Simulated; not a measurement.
# How long does r²SCAN take for CH5Cl2GaO?

CH5Cl2GaO has 10 atoms, and is taken here as neutral and with spin multiplicity 1. A run at the r²SCAN-D4/def2-SVP level (121 basis functions) needed 2.7 s, on 2 threads of an Arm Neoverse V1. Every run below took under ten seconds.

Neighbour distances include: Ga–Cl 2.11 Å, Ga–C 2.10 Å, C–O 1.41 Å, O–H 0.97 Å. No bond of normal length joins CH3Cl2GaO, H and H, which come within 0.82 Å. Single points, run with an electronic-structure code. Each run used 2 threads of an Arm Neoverse V1.

| Method | Basis | Energy (hartree) | HOMO–LUMO gap (eV) | Wall time | Notes |
| --- | --- | --- | --- | --- | --- |
| r²SCAN-D4 | def2-SVP (121 functions) | −2960.91067 | 4.75 | 2.7 s | no search from other starts |
| HF | STO-3G (51 functions) | −2924.25364 | – | 0.34 s |  |

No cost ratio is given, since the runs differ in settings.

The r²SCAN-D4/def2-SVP run was launched with `dft run input.yaml --threads 2 --pin off --max-ram 5220MiB --events-out events.jsonl --progress --plain --runs-dir runs`.

Each time is the wall time of a single run on a shared host, where other jobs can slow it. The program was a development build of December 2026, and later builds may differ in speed. Unless noted, its times include a search for a lower state from other starts. Results belong to these settings; their convergence is not shown here.
